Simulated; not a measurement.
# What PBE and r²SCAN cost for MgSb2P2O10

The system is a periodic cell of composition MgSb2P2O10. A run at the r²SCAN level (15 atoms, 6×6×5 k mesh) took 9.8 min, on 1 thread of an Intel Xeon at 2.5 GHz (Skylake/Cascade Lake). Every run below took under ten minutes.

Cell: 15 atoms, space group P1, edges of 5.495, 5.521 and 7.888 Å, angles of 106.5°, 108° and 94.2°, 14.32 Å³ per atom. Single points with forces, stress, populations and field gradients, run with an electronic-structure code. Settings: a 6×6×5 k mesh; no spin polarisation. Each run used 1 thread of an Intel Xeon at 2.5 GHz (Skylake/Cascade Lake).
- PBE (plane waves to 420 eV with PAW): 5.1 min; gap 2.19 eV, pressure 0.4 GPa, largest force 0.123 eV/Å
- r²SCAN (plane waves to 500 eV with PAW): 9.8 min; gap 2.57 eV, pressure −4.8 GPa, largest force 0.737 eV/Å

No ratio is drawn from the two times, since the runs differ in settings.

The r²SCAN run was launched with `dft run input.yaml --threads 1 --pin off --max-ram 3072MiB --backend cpu --events-out ev --progress --plain --runs-dir out`.

Each time is the wall time of a single run on a host shared with other jobs, which makes it rough. The program was a development build of December 2026, and later builds may differ in speed. Gaps are read on the k mesh, which can miss the band edges. Results belong to these settings; their convergence is not shown here.
